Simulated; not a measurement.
# GaSi23HO48 at 3 levels of theory: results, times and hardware

The system is a supercell of composition GaSi23HO48 with a charge of −1 per cell. A run at the HSE06 level (73 atoms, 1×1×1 k mesh) needed 41 s, on one NVIDIA H100 GPU and 4 threads of an AMD EPYC 7R13 (Zen 3), building on an earlier run. Every run below took under a minute.

Cell: 73 atoms, edges of 10.042, 10.042 and 11.019 Å, angles of 90°, 90° and 120°, 13.18 Å³ per atom. Single points with forces, computed with an electronic-structure code. Settings: a 1×1×1 k mesh; spin-polarised; total moment held. Hardware for each run: one NVIDIA H100 GPU and 4 threads of an AMD EPYC 7R13 (Zen 3).

| Method | Basis | Gap (eV) | Largest force (eV/Å) | Net moment (μB) | Wall time | Notes |
| --- | --- | --- | --- | --- | --- | --- |
| PBE | PAW (an earlier set), 420 eV | 3.11 | 0.018 | 1.00 | 9.1 s | started from an earlier run |
| r²SCAN | PAW (an earlier set), 500 eV | 3.83 | 0.370 | 1.00 | 7.4 s |  |
| HSE06 | PAW (an earlier set), 420 eV | 4.92 | 0.499 | 1.00 | 41 s | started from an earlier run; also populations, field gradients and analysis of states |

No ratio to PBE is drawn for r²SCAN or HSE06, since the runs differ in settings. The gap is 1.81 eV wider with HSE06 than with PBE.

Each time is the wall time of a single run on a shared host, where other jobs can slow it. Other jobs may have used the GPU too. The program was a development build of December 2026, and later builds may differ in speed. With spin, its times can include a search for a lower state. Gaps lie between the cell's highest filled and lowest empty level on the k mesh. The 1×1×1 mesh is coarse, and a denser one would cost more. Results belong to these settings; their convergence is not shown here.
